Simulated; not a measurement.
# The cost of calculations on GaAl3Sb4

The system is a periodic cell of composition GaAl3Sb4. A run at the HSE06 level (64 atoms, 1×1×1 shifted k mesh) finished in 83 s, on one NVIDIA H100 GPU and 4 threads of an AMD EPYC 7R13 (Zen 3).

Cell: 64 atoms, space group P1, edges of 12.291 Å, angles of 90°, 29.01 Å³ per atom. Single point with forces, populations and analysis of states, run with an electronic-structure code. Settings: plane waves to 420 eV with PAW; a 1×1×1 shifted k mesh; no spin polarisation; symmetry off. HSE06 took 83 s on one NVIDIA H100 GPU and 4 threads of an AMD EPYC 7R13 (Zen 3). Result: gap 2.00 eV, largest force 0.063 eV/Å.

Starting cell: 64 atoms, space group P1, edges of 12.293 Å, angles of 90°, 29.02 Å³ per atom. Relaxation of the atoms and part of the cell, computed with an electronic-structure code. Further output: populations. Settings: plane waves to 420 eV with PAW; a 1×1×1 shifted k mesh; no spin polarisation; symmetry off. PBEsol took 18 s on one NVIDIA H100 GPU and 4 threads of an AMD EPYC 7R13 (Zen 3). Result: relaxed volume 29.01 Å³/atom, gap 1.26 eV.

The HSE06 run was launched with `dft run in.yaml --threads 4 --pin off --max-ram 61750MiB --runs-dir r --events-out ev --progress --plain --backend cuda --devices 0, --max-vram 37GiB`.

Times are wall-clock times, each measured once on a host shared with other jobs, which makes it rough. Other jobs may have used the GPU too. The times of the program are those of a development build of December 2026. Gaps are read on the k mesh, which can miss the band edges. The results hold for the settings shown, and need not be converged.
